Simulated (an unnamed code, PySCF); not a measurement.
C4H2F2O2: results and run times by method

C4H2F2O2 (SMILES FC1=COC(F)=CO1) has 10 atoms, and is taken here as neutral and with spin multiplicity 1.

Neighbour distances: C–F 1.33 Å, C–O 1.36 to 1.40 Å, C–C 1.32 Å, C–H 1.07 Å. Single points, run with the unnamed code. Each run used 2 threads of an Intel Xeon at 2.7 GHz.

Method     Basis                     Energy (hartree)  Wall time  Notes
r²SCAN-D4  def2-SVP (122 functions)  −503.04515        2.0 s      no search from other starts
HF         STO-3G (42 functions)     −494.47643        0.37 s

No cost ratio is given, since the runs differ in settings.

Another geometry was used too. Neighbour distances: C–F 1.33 Å, C–O 1.37 to 1.40 Å, C–C 1.32 Å, C–H 1.07 Å. TDDFT calculation with polarisability, run with PySCF 2.14.0 (with in-house routines). Settings: def2-SVPD (188 functions); density fitting; PBE0 (6 singlets and 2 triplets). Result: lowest singlet excitation 4.44 eV, HOMO–LUMO gap 5.80 eV.

The r²SCAN-D4/def2-SVP run was launched with:
    dft run input.yaml --threads 2 --pin off --max-ram 4350MiB --events-out events.jsonl --progress --plain --runs-dir runs

Times are wall-clock times, each measured once on a shared host, where other jobs can slow it. The times of the unnamed code are those of a development build of December 2026. Unless noted, its times include a search for a lower state from other starts. The results hold for the settings shown, and need not be converged.
